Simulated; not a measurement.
# The cost of calculations on C3H6N2Si

C3H6N2Si (SMILES [SiH3]c1ccn[nH]1) has 12 atoms, and is taken here as neutral and with spin multiplicity 1. A run at the CCSD(T)/def2-SVP level (118 basis functions) finished in 5.7 s, on 2 threads of an Intel Xeon 6975P-C (Granite Rapids). Every run below took under ten seconds.

Neighbour distances include: Si–C 1.87 Å, N–N 1.32 Å, C–N 1.33 to 1.36 Å, C–C 1.39 to 1.41 Å. Single points, computed with an electronic-structure code. Hardware for each run: 2 threads of an Intel Xeon 6975P-C (Granite Rapids).
- MP2 (def2-TZVPP, 281 functions; 10 frozen orbitals): 6.0 s; energy −515.99927 hartree, correlation energy −1.00937 hartree
- CCSD(T) (def2-SVP, 118 functions; 10 frozen orbitals): 5.7 s; energy −515.53254 hartree, correlation energy −0.89955 hartree

No cost ratio is given, since the runs differ in settings.

Another geometry was used too. Neighbour distances include: Si–C 1.87 Å, N–N 1.33 Å, C–N 1.32 to 1.36 Å, C–C 1.39 to 1.40 Å. Single point, computed with an electronic-structure code. Settings: def2-SVP (118 functions); no search from other starts. r²SCAN-D4 took 1.4 s on 2 threads of an Intel Xeon 6975P-C (Granite Rapids). Result: energy −516.48579 hartree, HOMO–LUMO gap 5.57 eV.

The CCSD(T)/def2-SVP run was launched with `dft run input.yaml --threads 2 --pin off --max-ram 5220MiB --events-out events.jsonl --progress --plain --runs-dir runs`.

Each time is the wall time of a single run on a host shared with other jobs, which makes it rough. The times of the program are those of a development build of December 2026. Unless noted, its times include a search for a lower state from other starts. Results belong to these settings; their convergence is not shown here.
